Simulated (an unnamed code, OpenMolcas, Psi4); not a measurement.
CF2NSi at 15 levels of theory: results, times and hardware

CF2NSi has 5 atoms, and is taken here with a charge of +1 and with spin multiplicity 1. A run at the CCSD(T)/aug-cc-pVDZ level (119 basis functions) finished in OpenMolcas, on 1 thread of an AMD EPYC 7R43 (Zen 3).

Neighbour distances: Si–F 1.55 Å, Si–C 1.77 Å, C–N 1.16 Å. Single points, run with the unnamed code. Settings: def2-SVP (74 functions). Each one ran with 1 thread of an Arm Neoverse V2.

Method   Energy (hartree)  Correlation energy (hartree)  Wall time  Notes
BLYP     −581.40738        –                             1.0 s
PBE      −580.99020        –                             1.0 s
r²SCAN   −581.26428        –                             2.4 s
HF       −579.53674        –                             0.46 s
B3LYP    −581.44151        –                             1.5 s
PBE0-D4  −581.00547        –                             1.5 s
ωB97M-V  −581.34398        –                             6.9 s
B2PLYP   −581.08248        –                             2.3 s      9 frozen orbitals
MP2      −580.26475        −0.72801                      0.66 s     9 frozen orbitals
RPA@PBE  −580.55569        −1.07205                      2.4 s      9 frozen orbitals
CCSD(T)  −580.29281        −0.75607                      1.9 s      9 frozen orbitals

On like hardware and at like settings, r²SCAN took about 2.3 times as long as PBE, ωB97M-V about 6.7 times and B2PLYP about 2.3 times. No ratio to PBE is drawn for MP2, RPA@PBE or CCSD(T), because of different settings, searches for a lower state or a very short run. MP2 gives 96 % of the correlation energy of CCSD(T).

Another geometry was used too. Neighbour distances: Si–F 1.58 Å, Si–C 1.84 Å, C–N 1.15 Å. Single points, computed with Psi4 1.11. Settings: aug-cc-pVDZ (119 functions).

Method      Energy (hartree)  Correlation energy (hartree)  HOMO–LUMO gap (eV)  Hardware                                       Notes
revPBE      −581.59043        –                             1.89                1 thread, Intel Xeon 6975P-C (Granite Rapids)  also forces
r²SCAN      −581.57528        –                             2.29                1 thread, Intel Xeon 6975P-C (Granite Rapids)  also forces
HF          −579.84835        –                             10.08               1 thread, AMD EPYC 7R43 (Zen 3)
PBE0        −581.30813        –                             4.09                1 thread, Intel Xeon 6975P-C (Granite Rapids)  also forces
DSD-PBEP86  −580.97828        –                             –                   1 thread, Intel Xeon 6975P-C (Granite Rapids)  9 frozen orbitals; density fitting for correlation
MP2         −580.62538        −0.77703                      –                   1 thread, AMD EPYC 7R43 (Zen 3)                9 frozen orbitals
MP3         −580.61470        −0.76635                      –                   1 thread, Intel Xeon 6975P-C (Granite Rapids)  9 frozen orbitals

The geometry is the same as just above. Single points, computed with OpenMolcas 26.06. Settings: aug-cc-pVDZ (119 functions). Each one ran with 1 thread of an AMD EPYC 7R43 (Zen 3).

Method   Energy (hartree)  Correlation energy (hartree)  HOMO–LUMO gap (eV)  Notes
PBE      −581.29731        –                             1.85
r²SCAN   −581.57531        –                             2.29
HF       −579.84835        –                             10.08
PBE0     −581.30813        –                             4.09
MP2      −580.62538        −0.77703                      –                   9 frozen orbitals
CCSD(T)  −580.66025        −0.81190                      –                   9 frozen orbitals; Cholesky decomposition

The CCSD(T)/aug-cc-pVDZ run was launched with:
    pymolcas job.input > job.log

Times are wall-clock times, each measured once on a host shared with other jobs, which makes it rough. The times of the unnamed code are those of a development build of December 2026. Unless noted, its times include a search for a lower state from other starts. Results belong to these settings; their convergence is not shown here.
